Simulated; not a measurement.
# What PBE and CCSD(T) cost for C8H19AlO

C8H19AlO has 29 atoms, and is taken here as neutral and with spin multiplicity 1. A run at the CCSD(T)/def2-TZVP level (416 basis functions) finished in 28 s, on one NVIDIA H100 GPU and 4 threads of an AMD EPYC 7R13 (Zen 3).

Neighbour distances include: Al–O 1.72 Å, Al–C 1.96 to 1.98 Å, C–C 1.52 to 1.54 Å, O–H 0.96 Å. Single points, run with an electronic-structure code. Hardware for each run: one NVIDIA H100 GPU and 4 threads of an AMD EPYC 7R13 (Zen 3).

| Method | Basis | Energy (hartree) | Dipole (D) | Wall time | Notes |
| --- | --- | --- | --- | --- | --- |
| LDA | def2-TZVPP | −629.57928 | 1.44 | 2.2 s | also forces |
| PBE-D4 | def2-TZVPP | −633.52995 | 1.38 | 2.4 s | also forces |
| B97M-V | def2-TZVPP | −634.11557 | 1.41 | 4.1 s | also forces |
| r²SCAN-D4 | def2-TZVPP | −633.92536 | 1.41 | 2.9 s | also forces |
| B3LYP-D4 | def2-TZVPP | −634.26150 | 1.44 | 2.7 s | also forces |
| PBE0-D4 | def2-TZVPP | −633.61308 | 1.44 | 2.6 s | also forces |
| ωB97M-V | def2-TZVPP | −633.95840 | 1.45 | 4.6 s | also forces |
| B2PLYP | def2-TZVPP | −633.70608 | – | 3.3 s |  |
| MP2 | def2-TZVPP | −632.75283 | – | 2.1 s |  |
| CCSD(T) | def2-TZVP (416 functions) | −632.86466 | – | 28 s |  |

No ratio to PBE-D4/def2-TZVPP is drawn for the higher levels, because of different settings or a GPU on a shared host.

Each time is the wall time of a single run on a host shared with other jobs, which makes it rough. Other jobs may have used the GPU too. The program was a development build of December 2026, and later builds may differ in speed. Unless noted, its times include a search for a lower state from other starts. The results hold for the settings shown, and need not be converged.
